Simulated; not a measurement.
What BLYP and CCSD(T) cost for C2H10NSbSi

C2H10NSbSi (SMILES C[N](C)[SbH][SiH3]) has 15 atoms, and is taken here as neutral and with spin multiplicity 1. A run at the CCSD(T)/def2-SVP level (136 basis functions) took 23 s, on 4 threads of an Arm Neoverse V2. Every run below took under a minute.

Neighbour distances include: Si–Sb 2.58 Å, Sb–N 2.04 Å, C–N 1.44 to 1.45 Å, Sb–H 1.73 Å. Single points, run with an electronic-structure code. Settings: core potential. Each run used 4 threads of an Arm Neoverse V2.

Method      Basis                       Energy (hartree)  Correlation energy (hartree)  HOMO–LUMO gap (eV)  Dipole (D)  Wall time  Notes
BLYP-D4     def2-TZVPP (325 functions)  −666.66327        –                             3.45                –           3.2 s
revPBE-D4   def2-TZVPP (325 functions)  −666.74562        –                             3.48                –           3.1 s
B97M-V      def2-TZVPP (325 functions)  −666.68203        –                             3.91                –           16 s
r²SCAN-D4   def2-TZVPP (325 functions)  −666.74996        –                             3.85                0.59        8.0 s      also forces
HSE06-D4    def2-TZVPP (325 functions)  −666.47516        –                             4.70                –           6.0 s
PBE0-D4     def2-TZVPP (325 functions)  −666.49276        –                             5.46                –           6.0 s
r²SCAN0-D4  def2-TZVPP (325 functions)  −666.70193        –                             5.74                –           8.5 s
B2PLYP      def2-TZVPP (325 functions)  −666.30603        –                             –                   –           11 s       12 frozen orbitals
MP2         def2-TZVPP (325 functions)  −665.28743        −1.05588                      –                   –           7.5 s      12 frozen orbitals
RPA@PBE     def2-TZVPP (325 functions)  −665.87511        −1.71293                      –                   –           12 s       12 frozen orbitals
CCSD(T)     def2-SVP (136 functions)    −664.75066        −0.78465                      –                   –           23 s       12 frozen orbitals

With matching settings and hardware, B2PLYP/def2-TZVPP took about 3.4 times as long as BLYP-D4/def2-TZVPP, MP2/def2-TZVPP about 2.3 times and RPA@PBE/def2-TZVPP about 3.7 times. No ratio to BLYP-D4/def2-TZVPP is drawn for r²SCAN-D4/def2-TZVPP or CCSD(T)/def2-SVP, since the runs differ in settings.

The CCSD(T)/def2-SVP run was launched with:
    dft run in.yaml --threads 4 --pin off --events-out ev --progress --plain --max-ram 11315MiB

Each time is the wall time of a single run on a host shared with other jobs, which makes it rough. The times of the program are those of a development build of December 2026. Unless noted, its times include a search for a lower state from other starts. Results belong to these settings; their convergence is not shown here.
